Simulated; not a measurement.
# How long does CCSD(T) take for BN2?

BN2 has 3 atoms, and is taken here with a charge of +1 and with spin multiplicity 1. A run at the CCSD(T)/def2-TZVPP level (93 basis functions) needed 1.4 s, on 4 threads of an Arm Neoverse V2, building on an earlier run.

Neighbour distances: N–N 1.30 Å, B–N 1.42 Å. Single points, run with an electronic-structure code. Hardware for each run: 4 threads of an Arm Neoverse V2.
- PBE-D4 (def2-TZVP, 93 functions; no search from other starts; started from an earlier run): 0.70 s; energy −133.67662 hartree
- r²SCAN-D4 (def2-TZVP, 93 functions; no search from other starts; started from an earlier run): 2.1 s; energy −133.74966 hartree, HOMO–LUMO gap 0.13 eV
- PBE0-D4 (def2-TZVP, 93 functions): 0.55 s; energy −133.66680 hartree, HOMO–LUMO gap 1.99 eV
- CCSD(T) (def2-TZVPP, 93 functions; 3 frozen orbitals; no search from other starts; started from an earlier run): 1.4 s; energy −133.55773 hartree, correlation energy −0.47323 hartree

No ratio to PBE-D4/def2-TZVP is drawn for r²SCAN-D4/def2-TZVP, PBE0-D4/def2-TZVP or CCSD(T)/def2-TZVPP, because of different settings or a start from an earlier run.

The CCSD(T)/def2-TZVPP run was launched with `dft run in.yaml --threads 4 --pin off --events-out ev --progress --plain --max-ram 3916MiB`.

Times are wall-clock times, each measured once on a shared host, where other jobs can slow it. The program was a development build of December 2026, and later builds may differ in speed. Unless noted, its times include a search for a lower state from other starts. Results belong to these settings; their convergence is not shown here.
